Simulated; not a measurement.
# How long does CCSDT(Q) take for COW?

COW has 3 atoms, and is taken here with a charge of +1 and with spin multiplicity 4, which need not be its ground state. A run at the CCSDT(Q)/def2-SVP level (60 basis functions) needed 80 s, on one NVIDIA H100 GPU and 2 threads of an AMD EPYC 7R13 (Zen 3).

Neighbour distances: W–C 1.98 Å, C–O 1.13 Å. Single points, run with an electronic-structure code. Settings: def2-SVP (60 functions); core potential.

| Method | Energy (hartree) | Correlation energy (hartree) | Wall time | Hardware | Notes |
| --- | --- | --- | --- | --- | --- |
| PBE | −179.82916 | – | 20 s | 1 thread, AMD EPYC 7R13 (Zen 3) | unrestricted |
| r²SCAN | −179.89411 | – | 40 s | 1 thread, AMD EPYC 7R13 (Zen 3) | unrestricted |
| HF | −178.71200 | – | 6.0 s | 1 thread, AMD EPYC 7R13 (Zen 3) | unrestricted |
| B3LYP | −179.93215 | – | 15 s | 1 thread, AMD EPYC 7R13 (Zen 3) | unrestricted |
| PBE0 | −179.77771 | – | 12 s | 1 thread, AMD EPYC 7R13 (Zen 3) | unrestricted |
| ωB97M-V | −179.78652 | – | 37 s | 1 thread, AMD EPYC 7R13 (Zen 3) | unrestricted |
| B2PLYP | −179.61005 | – | 18 s | 1 thread, AMD EPYC 7R13 (Zen 3) | 6 frozen orbitals; unrestricted |
| RPA@PBE | −179.26453 | −0.59568 | 17 s | 1 thread, AMD EPYC 7R13 (Zen 3) | 6 frozen orbitals; unrestricted |
| CCSD(T) | −179.09822 | −0.40455 | 46 s | 1 thread, AMD EPYC 7R13 (Zen 3) | 6 frozen orbitals; restricted open-shell |
| CCSDT(Q) | −179.10337 | −0.40969 | 80 s | 1 × NVIDIA H100 + 2 threads, AMD EPYC 7R13 (Zen 3) | 6 frozen orbitals; restricted open-shell |

No ratio to PBE is drawn for the higher levels, because of different hardware or settings or searches for a lower state. ⟨S²⟩ of the unrestricted determinant reaches 4.57, against 3.75 for a pure spin state. CCSDT(Q) lies 5.15 millihartree below CCSD(T).

The CCSDT(Q) run was launched with `dft run in.yaml --threads 2 --pin off --events-out ev --progress --plain --max-ram 24576MiB --backend cuda --devices 0, --max-vram 18GiB`.

Each time is the wall time of a single run on a shared host, where other jobs can slow it. Other jobs may have used the GPU too. The program was a development build of December 2026, and later builds may differ in speed. Unless noted, its times include a search for a lower state from other starts. The results hold for the settings shown, and need not be converged.
